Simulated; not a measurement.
# Timings for C3H6CaO: HF and r²SCAN

C3H6CaO has 11 atoms, and is taken here as neutral and with spin multiplicity 1. A run at the r²SCAN-D4/def2-SVP level (110 basis functions) needed 2.8 s, on 2 threads of an Arm Neoverse V1. Every run below took under ten seconds.

Neighbour distances include: Ca–O 1.90 Å, Ca–C 2.55 to 2.74 Å, C–O 1.38 Å, C–C 1.33 to 1.51 Å. Single points, computed with an electronic-structure code. Each one ran with 2 threads of an Arm Neoverse V1.
- r²SCAN-D4 (def2-SVP, 110 functions; no search from other starts): 2.8 s; energy −870.31383 hartree
- HF (STO-3G, 39 functions): 0.22 s; energy −859.32636 hartree

No cost ratio is given, since the runs differ in settings.

The r²SCAN-D4/def2-SVP run was launched with `dft run input.yaml --threads 2 --pin off --max-ram 4350MiB --events-out events.jsonl --progress --plain --runs-dir runs`.

Times are wall-clock times, each measured once on a shared host, where other jobs can slow it. The times of the program are those of a development build of December 2026. Unless noted, its times include a search for a lower state from other starts. Results belong to these settings; their convergence is not shown here.
